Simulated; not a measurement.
# What PBE and CCSD(T) cost for PdCl2

PdCl2 has 3 atoms, and is taken here as neutral and with spin multiplicity 1. A run at the CCSD(T)/def2-TZVPD level (132 basis functions) took 7.5 s, on 4 threads of an Arm Neoverse V1, building on an earlier run. Every run below took under ten seconds.

Neighbour distances: Pd–Cl 2.17 Å. Single points, computed with an electronic-structure code. Each run used 4 threads of an Arm Neoverse V1.

| Method | Basis | Energy (hartree) | Correlation energy (hartree) | HOMO–LUMO gap (eV) | Dipole (D) | Wall time | Notes |
| --- | --- | --- | --- | --- | --- | --- | --- |
| PBE-D4 | def2-TZVP (114 functions) | −1048.01524 | – | 0.67 | – | 0.70 s | no search from other starts; core potential; started from an earlier run |
| revPBE-D4 | def2-TZVP (114 functions) | −1048.26649 | – | 0.70 | – | 0.75 s | no search from other starts; core potential; started from an earlier run |
| r²SCAN-D4 | def2-TZVP (114 functions) | −1048.34694 | – | 0.93 | 3.09 | 1.9 s | no search from other starts; core potential; started from an earlier run; also forces |
| HF | STO-3G (45 functions) | −5798.55681 | – | 11.27 | – | 0.25 s | no search from other starts |
| HSE06-D4 | def2-TZVP (114 functions) | −1048.02872 | – | 2.29 | – | 1.1 s | no search from other starts; core potential; started from an earlier run |
| PBE0-D4 | def2-TZVP (114 functions) | −1048.04444 | – | 3.07 | – | 1.4 s | core potential; started from an earlier run |
| r²SCANh-D4 | def2-TZVP (114 functions) | −1048.32020 | – | 1.86 | – | 1.9 s | no search from other starts; core potential; started from an earlier run |
| B2PLYP | def2-TZVP (114 functions) | −1047.95075 | – | – | – | 1.7 s | 10 frozen orbitals; no search from other starts; core potential; started from an earlier run |
| MP2 | def2-TZVP (114 functions) | −1046.94001 | −0.87138 | – | – | 0.80 s | 10 frozen orbitals; no search from other starts; core potential; started from an earlier run |
| RPA@PBE | def2-TZVP (114 functions) | −1047.29471 | −1.28696 | – | – | 1.4 s | 10 frozen orbitals; no search from other starts; core potential; started from an earlier run |
| CCSD(T) | def2-TZVPD (132 functions) | −1046.98470 | −0.91504 | – | – | 7.5 s | 10 frozen orbitals; no search from other starts; core potential; started from an earlier run |

No ratio to PBE-D4/def2-TZVP is drawn for the higher levels, because of different settings or a start from an earlier run.

The CCSD(T)/def2-TZVPD run was launched with `dft run in.yaml --threads 4 --pin off --events-out ev --progress --plain --max-ram 3916MiB`.

Times are wall-clock times, each measured once on a host shared with other jobs, which makes it rough. The times of the program are those of a development build of December 2026. Unless noted, its times include a search for a lower state from other starts. The results hold for the settings shown, and need not be converged.
